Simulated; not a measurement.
GaAlHS at 13 levels of theory: results, times and hardware

GaAlHS has 4 atoms, and is taken here as neutral and with spin multiplicity 4, which need not be its ground state. A run at the CCSDT(Q)/cc-pVDZ level (68 basis functions) needed 1.8 min, on 1 thread of an Arm Neoverse V2. Every run below took under five minutes.

Neighbour distances: Ga–S 2.23 Å, Ga–Al 2.39 Å, Al–H 1.59 Å. Single points, run with an electronic-structure code. Hardware for each run: 1 thread of an Arm Neoverse V2.

Method          Basis                   Energy (hartree)  Correlation energy (hartree)  Wall time  Notes
PBE             cc-pVDZ (68 functions)  −2565.37225       –                             17 s       unrestricted
r²SCAN          cc-pVDZ (68 functions)  −2565.90782       –                             53 s       unrestricted
HF              cc-pVDZ (68 functions)  −2563.21573       –                             6.5 s      unrestricted
HSE06           cc-pVDZ (68 functions)  −2565.45458       –                             16 s       unrestricted
PBE0            cc-pVDZ (68 functions)  −2565.46791       –                             16 s       unrestricted
ωB97M-V         cc-pVDZ (68 functions)  −2565.82048       –                             78 s       unrestricted
B2PLYP          cc-pVDZ (68 functions)  −2565.29130       –                             19 s       24 frozen orbitals; unrestricted
MP2             cc-pVDZ (68 functions)  −2563.40648       −0.19074                      14 s       24 frozen orbitals; unrestricted
RPA@PBE         cc-pVDZ (68 functions)  −2563.57007       −0.39548                      34 s       24 frozen orbitals; unrestricted
SC-NEVPT2(9,8)  6-31G (57 functions)    −2562.93585       –                             25 s       frozen core; restricted open-shell
CCSD(T)         cc-pVDZ (68 functions)  −2563.45470       −0.23896                      31 s       24 frozen orbitals; unrestricted
CCSDT           6-31G (57 functions)    −2562.96246       −0.11866                      76 s       24 frozen orbitals; restricted open-shell
CCSDT(Q)        cc-pVDZ (68 functions)  −2563.45726       −0.24152                      1.8 min    24 frozen orbitals; unrestricted

No ratio to PBE/cc-pVDZ is drawn for the higher levels, because of different settings or searches for a lower state. CCSDT(Q)/cc-pVDZ lies 2.56 millihartree below CCSD(T)/cc-pVDZ.

The CCSDT(Q)/cc-pVDZ run was launched with:
    dft run in.yaml --threads 1 --pin off --events-out ev --progress --plain --max-ram 2393MiB

Each time is the wall time of a single run on a host shared with other jobs, which makes it rough. The times of the program are those of a development build of December 2026. Unless noted, its times include a search for a lower state from other starts. The results hold for the settings shown, and need not be converged.
